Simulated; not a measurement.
# What PBE and PBE0 cost for CH3GaO

CH3GaO has 6 atoms, and is taken here as neutral and with spin multiplicity 3, which need not be its ground state. A run at the PBE0-D4/def2-TZVP level (128 basis functions) needed 5.0 s, on 4 threads of an Arm Neoverse V1. Every run below took under ten seconds.

Neighbour distances: Ga–C 2.22 Å, C–O 1.12 Å, Ga–H 1.57 Å. Single points, computed with an electronic-structure code. Settings: def2-TZVP (128 functions); unrestricted; no search from other starts. Each run used 4 threads of an Arm Neoverse V1.
- PBE-D4 (started from an earlier run): 2.8 s; energy −2039.36891 hartree
- r²SCAN-D4 (started from an earlier run): 7.5 s; energy −2039.71607 hartree
- PBE0-D4: 5.0 s; energy −2039.39838 hartree

No ratio to PBE-D4 is drawn for r²SCAN-D4 or PBE0-D4, because of different settings or a start from an earlier run.

The PBE0-D4 run was launched with `dft run in.yaml --threads 4 --pin off --events-out ev --progress --plain --max-ram 3916MiB`.

Each time is the wall time of a single run on a shared host, where other jobs can slow it. The program was a development build of December 2026, and later builds may differ in speed. Results belong to these settings; their convergence is not shown here.
